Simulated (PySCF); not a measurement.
# The cost of calculations on C3H3N3

C3H3N3 (SMILES c1ncncn1) has 9 atoms, and is taken here as neutral and with spin multiplicity 3, which need not be its ground state. A run at the CCSD(T)/6-31G* level (90 basis functions) took 4.7 min in PySCF, on 1 thread of an Intel Xeon Platinum 8488C (Sapphire Rapids).

Neighbour distances: C–N 1.32 Å, C–H 1.08 Å. Single points, computed with PySCF 2.14.0. Settings: unrestricted. Each run used 1 thread of an Intel Xeon Platinum 8488C (Sapphire Rapids).

| Method | Basis | Energy (hartree) | Correlation energy (hartree) | Dipole (D) | Wall time | Notes |
| --- | --- | --- | --- | --- | --- | --- |
| M06-L | 6-31G* (90 functions) | −280.18315 | – | 1.29 | 2.2 min |  |
| r²SCAN | 6-31G* (90 functions) | −280.06045 | – | 1.31 | 2.4 min |  |
| HF | 3-21G (60 functions) | −276.91295 | – | 0.27 | 2.0 s |  |
| B3LYP | 6-31G* (90 functions) | −280.19589 | – | 0.31 | 77 s |  |
| CAM-B3LYP | 6-31G* (90 functions) | −280.05156 | – | 0.26 | 96 s |  |
| PBE0 | 6-31G* (90 functions) | −279.87994 | – | 0.31 | 94 s |  |
| B2PLYP | 6-31G* (90 functions) | −279.91072 | – | – | 66 s | 6 frozen orbitals |
| CCSD(T) | 6-31G* (90 functions) | −279.40686 | −0.90363 | – | 4.7 min | 6 frozen orbitals |

On like hardware and at like settings, PBE0/6-31G* took about 0.66 times as long as r²SCAN/6-31G*, and B2PLYP/6-31G* about 0.46 times. A ratio under one can come from fewer iterations or a quieter host. No ratio to r²SCAN/6-31G* is drawn for CCSD(T)/6-31G*, because of possibly different loads on the hosts.

The CCSD(T)/6-31G* run was launched with `OMP_NUM_THREADS=1 python run.py`.

Times are wall-clock times, each measured once on a host shared with other jobs, which makes it rough. Results belong to these settings; their convergence is not shown here.
